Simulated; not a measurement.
WF at 11 levels of theory: results, times and hardware

WF has 2 atoms, and is taken here as neutral and with spin multiplicity 6, which need not be its ground state. A run at the CCSDT(Q)/def2-TZVPP level (87 basis functions) needed 39 s, on one NVIDIA H100 GPU and 2 threads of an AMD EPYC 7R13 (Zen 3). Every run below took under a minute.

Neighbour distances: W–F 1.84 Å. Single points, computed with an electronic-structure code. Settings: unrestricted; core potential.

Method    Basis                       Energy (hartree)  Correlation energy (hartree)  Wall time  Hardware                                            Notes
PBE       def2-TZVPP (87 functions)   −166.84059        –                             2.9 s      1 thread, AMD EPYC 7R13 (Zen 3)
r²SCAN    def2-TZVPP (87 functions)   −166.90538        –                             3.9 s      1 thread, AMD EPYC 7R13 (Zen 3)
HF        def2-TZVPP (87 functions)   −165.89428        –                             1.6 s      1 thread, AMD EPYC 7R13 (Zen 3)
B3LYP     def2-TZVPP (87 functions)   −166.91599        –                             1.7 s      1 thread, AMD EPYC 7R13 (Zen 3)
PBE0      def2-TZVPP (87 functions)   −166.79822        –                             1.8 s      1 thread, AMD EPYC 7R13 (Zen 3)
ωB97M-V   def2-TZVPP (87 functions)   −166.78166        –                             7.5 s      1 thread, AMD EPYC 7R13 (Zen 3)
B2PLYP    def2-TZVPP (87 functions)   −166.64602        –                             3.7 s      1 thread, AMD EPYC 7R13 (Zen 3)                     5 frozen orbitals
MP2       def2-mTZVP (55 functions)   −166.10548        −0.24162                      1.6 s      1 thread, Arm Neoverse V2                           5 frozen orbitals
RPA@PBE   def2-TZVPP (87 functions)   −166.43049        −0.57272                      7.5 s      1 thread, AMD EPYC 7R13 (Zen 3)                     5 frozen orbitals
CCSD(T)   def2-TZVPP (87 functions)   −166.25592        −0.36163                      14 s       1 × NVIDIA H100 + 2 threads, AMD EPYC 7R13 (Zen 3)  5 frozen orbitals
CCSD(T)   def2-QZVPP (138 functions)  −166.29188        −0.39138                      25 s       1 × NVIDIA H100 + 2 threads, AMD EPYC 7R13 (Zen 3)  5 frozen orbitals
CCSDT(Q)  def2-TZVPP (87 functions)   −166.25676        −0.36247                      39 s       1 × NVIDIA H100 + 2 threads, AMD EPYC 7R13 (Zen 3)  5 frozen orbitals

No ratio to PBE/def2-TZVPP is drawn for the higher levels, because of different hardware or settings or searches for a lower state. CCSDT(Q)/def2-TZVPP lies 0.84 millihartree below CCSD(T)/def2-TZVPP.

The CCSDT(Q)/def2-TZVPP run was launched with:
    dft run in.yaml --threads 2 --pin off --events-out ev --progress --plain --max-ram 24576MiB --backend cuda --devices 0, --max-vram 18GiB

Times are wall-clock times, each measured once on a shared host, where other jobs can slow it. Other jobs may have used the GPU too. The program was a development build of December 2026, and later builds may differ in speed. Unless noted, its times include a search for a lower state from other starts. The results hold for the settings shown, and need not be converged.
